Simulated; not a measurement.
# BSiNH8O at 2 levels of theory: results, times and hardware

BSiNH8O has 12 atoms, and is taken here as neutral and with spin multiplicity 1. A geometry optimisation at the PBE0-D4/6-31G* level (80 basis functions) finished in 1.9 min, on 1 thread of an AMD EPYC 7R43 (Zen 3). Every run below took under five minutes.

Neighbour distances at the start include: Si–O 1.67 Å, B–O 1.39 Å, Si–H 1.48 to 1.49 Å, N–H 1.01 to 1.04 Å. No bond of normal length joins BSiH5O and NH3, which come within 2.22 Å. Geometry optimisation, run with an electronic-structure code. Settings: 6-31G* (80 functions). PBE0-D4 took 1.9 min on 1 thread of an AMD EPYC 7R43 (Zen 3). Result: energy −448.87658 hartree, dipole 5.50 D.

Neighbour distances at the start include: Si–O 1.69 Å, B–O 1.40 Å, Si–H 1.50 Å, N–H 1.03 to 1.04 Å. No bond of normal length joins BSiH5O and NH3, which come within 2.22 Å. Geometry optimisation, computed with an electronic-structure code. Settings: 6-31G* (80 functions). revPBE-D4 took 1.9 min on 1 thread of an Intel Xeon at 2.5 GHz (Skylake/Cascade Lake). Result: energy −449.08401 hartree, dipole 5.37 D.

The PBE0-D4 run was launched with `dft run input.yaml --threads 1 --pin off --max-ram 2048MiB --backend cpu --events-out ev --progress --plain --runs-dir out`.

Times are wall-clock times, each measured once on a shared host, where other jobs can slow it. The times of the program are those of a development build of December 2026. Unless noted, its times include a search for a lower state from other starts. The results hold for the settings shown, and need not be converged.
